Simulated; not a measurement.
# C8H11F3N2O2 at 6 levels of theory: results, times and hardware

C8H11F3N2O2 (SMILES CCn1cc[n+](C)c1.O=C([O-])C(F)(F)F) has 26 atoms, and is taken here as neutral and with spin multiplicity 1. A run at the MP2/def2-SVP level (265 basis functions) needed 12 s, on 4 threads of an Arm Neoverse V2, building on an earlier run.

Neighbour distances include: C–F 1.33 to 1.34 Å, C–O 1.23 to 1.25 Å, C–N 1.33 to 1.46 Å, C–C 1.36 to 1.55 Å. No bond of normal length joins C6H11N2 and C2F3O2, which come within 1.60 Å. Single points, run with an electronic-structure code. Settings: no search from other starts. Hardware for each run: 4 threads of an Arm Neoverse V2.

| Method | Basis | Energy (hartree) | Correlation energy (hartree) | HOMO–LUMO gap (eV) | Dipole (D) | Wall time | Notes |
| --- | --- | --- | --- | --- | --- | --- | --- |
| PBE-D4 | def2-SVP (265 functions) | −869.38699 | – | 2.89 | – | 5.5 s | started from an earlier run |
| r²SCAN-D4 | def2-TZVP (531 functions) | −870.89473 | – | 3.70 | 12.57 | 28 s | started from an earlier run; also forces |
| HF | STO-3G (86 functions) | −854.82430 | – | 10.55 | – | 0.85 s |  |
| PBE0-D4 | def2-SVP (265 functions) | −869.41451 | – | 5.70 | – | 12 s | started from an earlier run |
| B2PLYP | 6-31G* (232 functions) | −870.12439 | – | – | – | 16 s | 15 frozen orbitals |
| MP2 | def2-SVP (265 functions) | −867.94014 | −2.31670 | – | – | 12 s | 15 frozen orbitals; started from an earlier run |

No ratio to PBE-D4/def2-SVP is drawn for the higher levels, because of different settings or a start from an earlier run.

The MP2/def2-SVP run was launched with `dft run in.yaml --threads 4 --pin off --events-out ev --progress --plain --max-ram 6963MiB`.

Times are wall-clock times, each measured once on a shared host, where other jobs can slow it. The program was a development build of December 2026, and later builds may differ in speed. Results belong to these settings; their convergence is not shown here.
